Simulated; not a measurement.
# The cost of calculations on B17SnO27

The system is a supercell of composition B17SnO27 with a charge of −1 per cell. A run at the HSE06 level (45 atoms, 1×1×1 shifted k mesh) finished in 26 s, on 8 threads of an Arm Neoverse V2, building on an earlier run. Every run below took under a minute.

Cell: 45 atoms, edges of 7.531, 7.531 and 8.366 Å, angles of 90°, 90° and 120°, 9.13 Å³ per atom. Single points with forces, computed with an electronic-structure code. Settings: a 1×1×1 shifted k mesh; no spin polarisation. Each run used 8 threads of an Arm Neoverse V2.

| Method | Basis | Gap (eV) | Largest force (eV/Å) | Wall time | Notes |
| --- | --- | --- | --- | --- | --- |
| LDA | PAW (an earlier set), 420 eV | 3.95 | 0.369 | 2.8 s |  |
| r²SCAN | PAW (an earlier set), 500 eV | 4.35 | 0.319 | 4.9 s |  |
| HSE06 | PAW (an earlier set), 420 eV | 5.17 | 0.434 | 26 s | started from an earlier run; also populations and analysis of states |

No ratio to LDA is drawn for r²SCAN or HSE06, since the runs differ in settings. The gap is 1.22 eV wider with HSE06 than with LDA.

The HSE06 run was launched with `dft run input.yaml --threads 8 --pin off --max-ram 19783MiB --backend cpu --events-out ev --progress --plain --runs-dir out`.

Each time is the wall time of a single run on a shared host, where other jobs can slow it. The program was a development build of December 2026, and later builds may differ in speed. Gaps lie between the cell's highest filled and lowest empty level on the k mesh. The 1×1×1 mesh is coarse, and a denser one would cost more. The results hold for the settings shown, and need not be converged.
